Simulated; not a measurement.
How long does CCSD(T) take for K2H3?

K2H3 has 5 atoms, and is taken here as neutral and with spin multiplicity 2. A run at the CCSD(T)/def2-TZVPD level (99 basis functions) finished in 29 s, on 4 threads of an Intel Xeon at 2.5 GHz, building on an earlier run.

Neighbour distances: K–K 3.88 Å, K–H 2.44 to 2.89 Å, H–H 0.76 Å. Single points, run with an electronic-structure code. Settings: unrestricted. Each run used 4 threads of an Intel Xeon at 2.5 GHz.

Method      Basis                      Energy (hartree)  Correlation energy (hartree)  Dipole (D)  Wall time  Notes
PBE-D4      def2-TZVP (84 functions)   −1201.14163       –                             –           3.4 s      no search from other starts; started from an earlier run
revPBE-D4   def2-TZVP (84 functions)   −1201.39486       –                             –           3.9 s      no search from other starts; started from an earlier run
B97M-V      def2-TZVP (84 functions)   −1201.28728       –                             –           14 s       no search from other starts; started from an earlier run
r²SCAN-D4   def2-TZVP (84 functions)   −1201.50620       –                             0.33        7.0 s      no search from other starts; started from an earlier run; also forces
HF          STO-3G (29 functions)      −1187.76147       –                             –           1.4 s      no search from other starts
BHLYP-D4    def2-TZVP (84 functions)   −1201.60056       –                             –           6.0 s      no search from other starts; started from an earlier run
PBE0-D4     def2-TZVP (84 functions)   −1201.23929       –                             –           7.5 s      started from an earlier run
r²SCAN0-D4  def2-TZVP (84 functions)   −1201.50837       –                             –           11 s       no search from other starts; started from an earlier run
B2PLYP      def2-TZVP (84 functions)   −1201.27218       –                             –           8.6 s      10 frozen orbitals; no search from other starts; started from an earlier run
MP2         def2-TZVP (84 functions)   −1200.35569       −0.36534                      –           3.4 s      10 frozen orbitals; no search from other starts; started from an earlier run
RPA@PBE     def2-TZVP (84 functions)   −1200.59539       −0.62054                      –           6.0 s      10 frozen orbitals; no search from other starts; started from an earlier run
CCSD(T)     def2-TZVPD (99 functions)  −1200.40767       −0.41453                      –           29 s       10 frozen orbitals; no search from other starts; started from an earlier run

No ratio to PBE-D4/def2-TZVP is drawn for the higher levels, because of different settings or a start from an earlier run. ⟨S²⟩ of the unrestricted determinant reaches 0.93, against 0.75 for a pure spin state.

The CCSD(T)/def2-TZVPD run was launched with:
    dft run in.yaml --threads 4 --pin off --events-out ev --progress --plain --max-ram 3916MiB

Times are wall-clock times, each measured once on a host shared with other jobs, which makes it rough. The times of the program are those of a development build of December 2026. Unless noted, its times include a search for a lower state from other starts. Results belong to these settings; their convergence is not shown here.
